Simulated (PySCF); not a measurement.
# Timings for C4H4O: M06-2X and ωB97X

C4H4O (SMILES C[C]1[CH+]C1=O) has 9 atoms, and is taken here with a charge of +1 and with spin multiplicity 2. A run at the ωB97X-D3(BJ)/ma-def2-TZVP level (199 basis functions) needed 15 s in PySCF, on 1 thread of an Arm Neoverse V2. Every run below took under a minute.

Neighbour distances: C–O 1.19 Å, C–C 1.32 to 1.48 Å, C–H 1.10 Å. Single points, run with PySCF 2.14.0 (with in-house routines). Settings: unrestricted; density fitting. Each one ran with 1 thread of an Arm Neoverse V2.

| Method | Basis | Energy (hartree) | Wall time |
| --- | --- | --- | --- |
| M06-2X | 6-31+G* (98 functions) | −229.54275 | 14 s |
| ωB97X-D3(BJ) | ma-def2-TZVP (199 functions) | −229.81383 | 15 s |

No ratio is drawn from the two times, since the runs differ in settings.

Each time is the wall time of a single run on a host shared with other jobs, which makes it rough. Results belong to these settings; their convergence is not shown here.
